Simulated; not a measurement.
# Timings for GaO2: PBE, MP2 and more

GaO2 (SMILES [O]1[O][Ga]1) has 3 atoms, and is taken here as neutral and with spin multiplicity 2. A geometry optimisation at the MP2/def2-TZVPP level (110 basis functions) took 36 s, on 2 threads of an Intel Xeon at 2.7 GHz. Every run below took under a minute.

Neighbour distances at the start: Ga–O 2.06 Å, O–O 1.32 Å. Geometry optimisations, run with an electronic-structure code. Settings: def2-TZVPP (110 functions); unrestricted. Each run used 2 threads of an Intel Xeon at 2.7 GHz.

| Method | Energy (hartree) | Correlation energy (hartree) | Dipole (D) | Wall time | Notes |
| --- | --- | --- | --- | --- | --- |
| PBE-D4 | −2074.85160 | – | 2.20 | 13 s |  |
| r²SCAN-D4 | −2075.19669 | – | 1.91 | 26 s |  |
| B3LYP-D4 | −2075.33336 | – | 2.50 | 15 s |  |
| B2PLYP | −2074.82243 | – | – | 44 s | 11 frozen orbitals |
| MP2 | −2073.59941 | −0.65963 | – | 36 s | 11 frozen orbitals |

No ratio to PBE-D4 is drawn for the higher levels, because of different settings or possibly different numbers of steps.

The MP2 run was launched with `dft run input.yaml --threads 2 --pin off --max-ram 5120MiB --backend cpu --events-out ev --progress --plain --runs-dir out`.

Times are wall-clock times, each measured once on a host shared with other jobs, which makes it rough. The times of the program are those of a development build of December 2026. Unless noted, its times include a search for a lower state from other starts. Results belong to these settings; their convergence is not shown here.
